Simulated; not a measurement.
# How long does r²SCAN take for CH5GaSi2?

CH5GaSi2 has 9 atoms, and is taken here as neutral and with spin multiplicity 1. A run at the r²SCAN-D4/def2-SVP level (107 basis functions) needed 1.4 s, on 2 threads of an Intel Xeon Platinum 8488C (Sapphire Rapids). Every run below took under ten seconds.

Neighbour distances include: Ga–Si 2.45 to 2.51 Å, Si–C 1.92 to 1.95 Å, Ga–H 1.60 to 1.66 Å, Si–H 1.51 Å. Single points, computed with an electronic-structure code. Hardware for each run: 2 threads of an Intel Xeon Platinum 8488C (Sapphire Rapids).
- r²SCAN-D4 (def2-SVP, 107 functions; no search from other starts): 1.4 s; energy −2544.32620 hartree, HOMO–LUMO gap 2.31 eV
- HF (STO-3G, 46 functions): 0.28 s; energy −2512.29830 hartree

No cost ratio is given, since the runs differ in settings.

The r²SCAN-D4/def2-SVP run was launched with `dft run input.yaml --threads 2 --pin off --max-ram 4350MiB --events-out events.jsonl --progress --plain --runs-dir runs`.

Times are wall-clock times, each measured once on a host shared with other jobs, which makes it rough. The program was a development build of December 2026, and later builds may differ in speed. Unless noted, its times include a search for a lower state from other starts. Results belong to these settings; their convergence is not shown here.
